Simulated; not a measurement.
# How long does HSE06 take for GaAlP2?

The system is a crystal of composition GaAlP2. A run at the HSE06 level (4 atoms, 6×6×4 k mesh) took 16 min, on 1 thread of an Arm Neoverse V2.

Cell: 4 atoms, space group P3m1, edges of 3.885, 3.885 and 6.390 Å, angles of 90°, 90° and 120°, 20.88 Å³ per atom. Single points with forces and stress, computed with an electronic-structure code. Settings: plane waves to 420 eV with PAW; a 6×6×4 k mesh; no spin polarisation. Each run used 1 thread of an Arm Neoverse V2.

| Method | Gap (eV) | Pressure (GPa) | Largest force (eV/Å) | Wall time | Notes |
| --- | --- | --- | --- | --- | --- |
| PBE | 1.53 | 0.0 | 0.005 | 4.0 s |  |
| HSE06 | 2.37 | −1.7 | 0.036 | 16 min | also bands on a path, DOS, populations and fields on a grid |

No ratio is drawn from the two times, since the runs differ in settings. The gap is 0.84 eV wider with HSE06 than with PBE.

The HSE06 run was launched with `dft run input.yaml --threads 1 --pin off --max-ram 3072MiB --backend cpu --events-out ev --progress --plain --runs-dir out`.

Each time is the wall time of a single run on a shared host, where other jobs can slow it. The program was a development build of December 2026, and later builds may differ in speed. Gaps are read on the k mesh, which can miss the band edges. Results belong to these settings; their convergence is not shown here.
